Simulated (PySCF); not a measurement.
What r²SCAN and TPSSh cost for C2H6CeO2

C2H6CeO2 has 11 atoms, and is taken here as neutral and with spin multiplicity 1. A run at the TPSSh level (117 basis functions) needed 8.5 s in PySCF, on 2 threads of an Intel Xeon 6975P-C (Granite Rapids), building on an earlier run. Every run below took under ten seconds.

Neighbour distances: Ce–O 2.24 Å, C–O 1.37 Å, C–H 1.11 Å. Single points with forces, run with PySCF 2.14.0. Settings: Ce lcecp-0-SVP with ECP48, O def2-SVP, C def2-SVP, H def2-SVP (117 functions); density fitting; 2 f electrons in the core, outside the multiplicity; started from an earlier run. Each run used 2 threads of an Intel Xeon 6975P-C (Granite Rapids).

Method  Energy (hartree)  HOMO–LUMO gap (eV)  Dipole (D)  Wall time
r²SCAN  −256.71065        3.51                4.97        8.9 s
TPSSh   −256.84349        3.73                4.95        8.5 s

No cost ratio is given, because of a start from an earlier run.

The TPSSh run was launched with:
    OMP_NUM_THREADS=2 python run.py

Times are wall-clock times, each measured once on a shared host, where other jobs can slow it. Results belong to these settings; their convergence is not shown here.
